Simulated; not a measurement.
# CH3FGa: results and run times by method

CH3FGa has 6 atoms, and is taken here with a charge of +1 and with spin multiplicity 1. A run at the r²SCAN-D4/def2-SVP level (75 basis functions) needed 1.6 s, on 1 thread of an Arm Neoverse V1. Every run below took under ten seconds.

Neighbour distances: C–F 1.43 Å, C–H 1.09 Å. No bond of normal length joins CH3F and Ga, which come within 2.35 Å. Single points, computed with an electronic-structure code. Hardware for each run: 1 thread of an Arm Neoverse V1.

| Method | Basis | Energy (hartree) | Wall time | Notes |
| --- | --- | --- | --- | --- |
| r²SCAN-D4 | def2-SVP (75 functions) | −2063.91652 | 1.6 s | no search from other starts |
| HF | STO-3G (31 functions) | −2037.83133 | 4.2 s |  |

No cost ratio is given, since the runs differ in settings.

The r²SCAN-D4/def2-SVP run was launched with `dft run input.yaml --threads 1 --pin off --max-ram 2610MiB --events-out events.jsonl --progress --plain --runs-dir runs`.

Each time is the wall time of a single run on a shared host, where other jobs can slow it. The times of the program are those of a development build of December 2026. Unless noted, its times include a search for a lower state from other starts. The results hold for the settings shown, and need not be converged.
